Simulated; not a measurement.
# Al3H9O9 at 3 levels of theory: results, times and hardware

Al3H9O9 has 21 atoms, and is taken here with a charge of −1 and with spin multiplicity 2. A run at the PBE0-D4/def2-TZVP level (444 basis functions) needed 6.5 s, on one NVIDIA H100 GPU and 2 threads of an AMD EPYC 7R13 (Zen 3).

Neighbour distances: Al–Al 2.76 Å, Al–O 1.71 to 1.95 Å, O–H 0.96 to 0.97 Å. Single points, computed with an electronic-structure code. Settings: def2-TZVP (444 functions); unrestricted; no search from other starts; density fitting. Each one ran with one NVIDIA H100 GPU and 2 threads of an AMD EPYC 7R13 (Zen 3).

| Method | Energy (hartree) | Wall time | Notes |
| --- | --- | --- | --- |
| PBE-D4 | −1409.59686 | 4.8 s | started from an earlier run |
| B97M-V | −1410.32933 | 10 s | started from an earlier run |
| PBE0-D4 | −1409.64875 | 6.5 s |  |

No ratio to PBE-D4 is drawn for B97M-V or PBE0-D4, because of different settings or a start from an earlier run. The highest filled level lies above zero in at least one run, where the extra charge is then held only by the finite basis.

The PBE0-D4 run was launched with `dft run in.yaml --threads 2 --pin off --events-out ev --progress --plain --max-ram 22528MiB --backend cuda --devices 0, --max-vram 18GiB`.

Times are wall-clock times, each measured once on a shared host, where other jobs can slow it. Other jobs may have used the GPU too. The times of the program are those of a development build of December 2026. The results hold for the settings shown, and need not be converged.
